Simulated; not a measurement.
Timings for PtBr2: PBE, CCSD(T) and more

PtBr2 has 3 atoms, and is taken here as neutral and with spin multiplicity 1. A run at the CCSD(T)/def2-TZVPP level (152 basis functions) finished in 58 s, on 4 threads of an Arm Neoverse V1, building on an earlier run. Every run below took under a minute.

Neighbour distances: Pt–Br 2.32 Å. Single points, computed with an electronic-structure code. Settings: no search from other starts; core potential; started from an earlier run. Each one ran with 4 threads of an Arm Neoverse V1.

Method     Basis                       Energy (hartree)  Correlation energy (hartree)  HOMO–LUMO gap (eV)  Wall time  Notes
PBE-D4     def2-TZVP (136 functions)   −5266.97706       –                             0.41                1.4 s
r²SCAN-D4  def2-TZVP (136 functions)   −5267.71799       –                             0.68                3.6 s
B3LYP-D4   def2-TZVP (136 functions)   −5267.79679       –                             2.12                2.7 s
PBE0-D4    def2-TZVP (136 functions)   −5267.09109       –                             2.56                2.3 s
ωB97M-V    def2-TZVP (136 functions)   −5267.30723       –                             6.85                12 s
PBE-QIDH   def2-TZVP (136 functions)   −5266.28255       –                             –                   4.1 s      18 frozen orbitals
MP2        def2-TZVP (136 functions)   −5264.26647       −0.98046                      –                   2.3 s      18 frozen orbitals
RPA@PBE    def2-TZVP (136 functions)   −5264.60157       −1.38302                      –                   7.0 s      18 frozen orbitals
CCSD(T)    def2-TZVPP (152 functions)  −5264.45210       −1.16202                      –                   58 s       18 frozen orbitals

No ratio to PBE-D4/def2-TZVP is drawn for the higher levels, because of different settings or a start from an earlier run.

The CCSD(T)/def2-TZVPP run was launched with:
    dft run in.yaml --threads 4 --pin off --events-out ev --progress --plain --max-ram 3916MiB

Each time is the wall time of a single run on a shared host, where other jobs can slow it. The program was a development build of December 2026, and later builds may differ in speed. The results hold for the settings shown, and need not be converged.
